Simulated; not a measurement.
# GdAuO2 at 2 levels of theory: results, times and hardware

The system is a crystal of composition GdAuO2. A run at the HSE06 level (4 atoms, 6×6×6 k mesh) needed 3.1 min, on 2 threads of an Arm Neoverse V2, building on an earlier run. Every run below took under five minutes.

Cell: 4 atoms, space group R-3m, edges of 6.413 Å, angles of 33.3°, 17.71 Å³ per atom. Single points with forces, stress and populations, computed with an electronic-structure code. Settings: plane waves to 420 eV with PAW. Each one ran with 2 threads of an Arm Neoverse V2.
- PBE+U (8×8×8 mesh; U = 6 eV on Gd; no spin polarisation): 21 s; no gap, pressure 0.3 GPa, largest force 0.271 eV/Å
- HSE06 (6×6×6 mesh; spin-polarised; started from an earlier run; also fields on a grid): 3.1 min; gap 3.63 eV, pressure −2.8 GPa, largest force 0.132 eV/Å, net moment 7.00 μB

No cost ratio is given, since the runs differ in settings.

The HSE06 run was launched with `dft run input.yaml --threads 2 --pin off --max-ram 2662MiB --backend cpu --events-out ev --progress --plain --runs-dir out`.

Times are wall-clock times, each measured once on a host shared with other jobs, which makes it rough. The program was a development build of December 2026, and later builds may differ in speed. With spin, its times can include a search for a lower state. Gaps are read on the k mesh, which can miss the band edges. Results belong to these settings; their convergence is not shown here.
